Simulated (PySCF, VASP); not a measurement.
# What G₀W₀@PBE0 cost for B2SiH3OF

The system is B2SiH3OF in a periodic box. A run at the G₀W₀@PBE0 level (8 atoms, 1×1×1 k mesh) finished in 38 s in PySCF, on 2 threads of an Intel Xeon at 2.7 GHz, building on an earlier run.

Cell: 8 atoms, edges of 13.000 Å, angles of 90°. Single points, computed with PySCF 2.14.0. Settings: Gaussian basis 6-31g* (all-electron); a 1×1×1 k mesh; no spin polarisation; integrals read from an earlier run. Hardware for each run: 2 threads of an Intel Xeon at 2.7 GHz.

| Method | Gap (eV) | Correlation energy (eV/atom) | Wall time | Notes |
| --- | --- | --- | --- | --- |
| RPA@PBE | – | −3.100 | 64 s | 9 frozen bands; time includes a second solve with a finite-size correction |
| G₀W₀@PBE0 | 8.62 | – | 38 s | 9 frozen bands |

No ratio is drawn from the two times, because of a start from an earlier run. The 8.62 eV of G₀W₀@PBE0 is a quasiparticle gap; its starting point has 4.49 eV.

Cell: 8 atoms, edges of 13.000 Å, angles of 90°. Its atoms' positions may differ from those above. Single points with forces and stress, computed with VASP 6.6.1. Settings: a 1×1×1 k mesh; no spin polarisation. Each run used 1 MPI rank on an AMD EPYC 7R43 (Zen 3).

| Method | Basis | Gap (eV) | Largest force (eV/Å) | Notes |
| --- | --- | --- | --- | --- |
| PBE | PAW (B, F, H, O, Si), 520 eV | 2.12 | 0.745 |  |
| PBE0 | PAW (B_h, F_h, H_h, O_h, Si), 900 eV | 4.29 | 0.104 | PRECFOCK = Fast; also fields on a grid |

The G₀W₀@PBE0 run was launched with `OMP_NUM_THREADS=2 python -u run.py > log`.

Times are wall-clock times, each measured once on a shared host, where other jobs can slow it. Gaps lie between the cell's highest filled and lowest empty level on the k mesh. Results belong to these settings; their convergence is not shown here.
